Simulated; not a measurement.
# Al2SiH5F: results and run times by method

Al2SiH5F has 9 atoms, and is taken here as neutral and with spin multiplicity 1. A run at the r²SCAN-D4/def2-SVP level (93 basis functions) needed 5.1 s, on 1 thread of an Intel Xeon at 2.5 GHz (Skylake/Cascade Lake). Every run below took under ten seconds.

Neighbour distances include: Al–Si 2.45 to 2.46 Å, Al–Al 2.85 Å, Al–F 1.65 Å, Si–H 1.51 Å. Single points, computed with an electronic-structure code. Hardware for each run: 1 thread of an Intel Xeon at 2.5 GHz (Skylake/Cascade Lake).
- r²SCAN-D4 (def2-SVP, 93 functions; no search from other starts): 5.1 s; energy −876.72959 hartree
- HF (STO-3G, 37 functions): 0.66 s; energy −864.47623 hartree

No ratio is drawn from the two times, since the runs differ in settings.

The r²SCAN-D4/def2-SVP run was launched with `dft run input.yaml --threads 1 --pin off --max-ram 2610MiB --events-out events.jsonl --progress --plain --runs-dir runs`.

Times are wall-clock times, each measured once on a host shared with other jobs, which makes it rough. The program was a development build of December 2026, and later builds may differ in speed. Unless noted, its times include a search for a lower state from other starts. Results belong to these settings; their convergence is not shown here.
